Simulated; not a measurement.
# Cu6: results and run times by method

Cu6 has 6 atoms, and is taken here as neutral and with spin multiplicity 1. A run at the RPA@PBE/def2-TZVP level (270 basis functions) finished in 30 s, on 4 threads of an Arm Neoverse V1, building on an earlier run.

Neighbour distances: Cu–Cu 2.31 to 2.37 Å. Single points, computed with an electronic-structure code. Settings: no search from other starts. Each run used 4 threads of an Arm Neoverse V1.

| Method | Basis | Energy (hartree) | Correlation energy (hartree) | HOMO–LUMO gap (eV) | Dipole (D) | Wall time | Notes |
| --- | --- | --- | --- | --- | --- | --- | --- |
| PBE-D4 | def2-TZVP (270 functions) | −9841.86866 | – | 1.55 | – | 8.0 s | started from an earlier run |
| r²SCAN-D4 | def2-TZVP (270 functions) | −9843.21707 | – | 1.71 | 0.68 | 18 s | started from an earlier run; also forces |
| HF | STO-3G (108 functions) | −9722.36482 | – | 7.50 | – | 16 s |  |
| PBE0-D4 | def2-TZVP (270 functions) | −9841.80062 | – | 2.99 | – | 18 s | started from an earlier run |
| r²SCAN0-D4 | def2-TZVP (270 functions) | −9842.85867 | – | 3.10 | – | 26 s | started from an earlier run |
| MP2 | def2-TZVP (270 functions) | −9836.27950 | −2.69738 | – | – | 21 s | 54 frozen orbitals; started from an earlier run |
| RPA@PBE | def2-TZVP (270 functions) | −9836.57462 | −3.29894 | – | – | 30 s | 54 frozen orbitals; started from an earlier run |

No ratio to PBE-D4/def2-TZVP is drawn for the higher levels, because of different settings or a start from an earlier run.

The RPA@PBE/def2-TZVP run was launched with `dft run in.yaml --threads 4 --pin off --events-out ev --progress --plain --max-ram 4787MiB`.

Times are wall-clock times, each measured once on a host shared with other jobs, which makes it rough. The program was a development build of December 2026, and later builds may differ in speed. Results belong to these settings; their convergence is not shown here.
